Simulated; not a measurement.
# What PBE and CCSD(T) cost for Li4H

Li4H has 5 atoms, and is taken here with a charge of +1 and with spin multiplicity 1. A run at the CCSD(T)/def2-TZVPP level (90 basis functions) took 1.4 s, on 4 threads of an Arm Neoverse V2, building on an earlier run. Every run below took under ten seconds.

Neighbour distances: Li–Li 2.63 to 2.64 Å, Li–H 1.80 Å. No bond of normal length joins Li3H and Li, which come within 3.22 Å. Single points, computed with an electronic-structure code. Settings: no search from other starts. Each one ran with 4 threads of an Arm Neoverse V2.

| Method | Basis | Energy (hartree) | Correlation energy (hartree) | HOMO–LUMO gap (eV) | Wall time | Notes |
| --- | --- | --- | --- | --- | --- | --- |
| PBE-D4 | def2-TZVP (62 functions) | −30.38896 | – | 1.54 | 0.60 s | started from an earlier run; also forces |
| r²SCAN-D4 | def2-TZVP (62 functions) | −30.46202 | – | 1.88 | 0.60 s | started from an earlier run |
| HF | def2-TZVP (62 functions) | −30.20839 | – | 5.96 | 0.10 s | started from an earlier run |
| B3LYP-D4 | def2-TZVP (62 functions) | −30.51922 | – | 2.47 | 0.55 s | started from an earlier run |
| CAM-B3LYP-D4 | def2-TZVP (62 functions) | −30.43235 | – | 4.42 | 0.70 s | started from an earlier run |
| HSE06-D4 | def2-TZVP (62 functions) | −30.40441 | – | 2.04 | 0.35 s | started from an earlier run |
| PBE0-DH | def2-mTZVP (35 functions) | −30.40617 | – | – | 0.60 s | no frozen orbitals; also forces |
| MP2 | def2-TZVP (62 functions) | −30.37046 | −0.16207 | – | 0.15 s | no frozen orbitals; started from an earlier run |
| RPA@PBE | def2-TZVP (62 functions) | −30.56406 | −0.36590 | – | 0.50 s | no frozen orbitals; started from an earlier run |
| CCSD(T) | def2-TZVPP (90 functions) | −30.42570 | −0.21306 | – | 1.4 s | no frozen orbitals; started from an earlier run |

No ratio to PBE-D4/def2-TZVP is drawn for the higher levels, since the runs differ in settings.

The CCSD(T)/def2-TZVPP run was launched with `dft run in.yaml --threads 4 --pin off --events-out ev --progress --plain --max-ram 3916MiB`.

Each time is the wall time of a single run on a host shared with other jobs, which makes it rough. The times of the program are those of a development build of December 2026. The results hold for the settings shown, and need not be converged.
